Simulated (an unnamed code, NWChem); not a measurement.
The cost of calculations on C2HF2

C2HF2 (SMILES F[C-]=CF) has 5 atoms, and is taken here with a charge of −1 and with spin multiplicity 1. A run at the CCSD(T)/def2-SVPD level (94 basis functions) needed 10 s in the unnamed code, on 1 thread of an Arm Neoverse N1.

Neighbour distances: C–F 1.42 to 1.43 Å, C–C 1.35 Å, C–H 1.09 Å. Single points, run with the unnamed code. Each run used 1 thread of an Arm Neoverse N1.

Method   Basis                        Energy (hartree)  Correlation energy (hartree)  HOMO–LUMO gap (eV)  Wall time  Notes
PBE0     def2-TZVPD (163 functions)   −276.26516        –                             4.87                7.5 s      also forces
MP2      def2-TZVPPD (171 functions)  −276.04213        −0.82697                      –                   6.9 s      4 frozen orbitals
CCSD(T)  def2-SVPD (94 functions)     −275.59980        −0.70844                      –                   10 s       4 frozen orbitals

No ratio to PBE0/def2-TZVPD is drawn for MP2/def2-TZVPPD or CCSD(T)/def2-SVPD, since the runs differ in settings.

Another geometry was used too. Neighbour distances: C–F 1.29 to 1.34 Å, C–C 1.31 Å, C–H 1.08 Å. Single point with forces, computed with NWChem 7.3.0. Settings: 2ZaPa-NR (78 functions), BLYP-D2. Result: energy −276.44585 hartree, HOMO–LUMO gap 1.20 eV.

The highest filled level lies above zero in at least one run, where the extra charge is then held only by the finite basis.

Another geometry was used too. Neighbour distances: C–F 1.45 to 1.48 Å, C–C 1.31 Å, C–H 1.09 Å. Single point, run with the unnamed code. Settings: def2-SVPD (94 functions); no search from other starts. r²SCAN-D4 took 3.3 s on 1 thread of an Arm Neoverse N1. Result: energy −276.09955 hartree.

The CCSD(T)/def2-SVPD run was launched with:
    dft run input.yaml --threads 1 --pin off --max-ram 2610MiB --events-out events.jsonl --progress --plain --runs-dir runs

Each time is the wall time of a single run on a shared host, where other jobs can slow it. The times of the unnamed code are those of a development build of December 2026. Unless noted, its times include a search for a lower state from other starts. The results hold for the settings shown, and need not be converged.
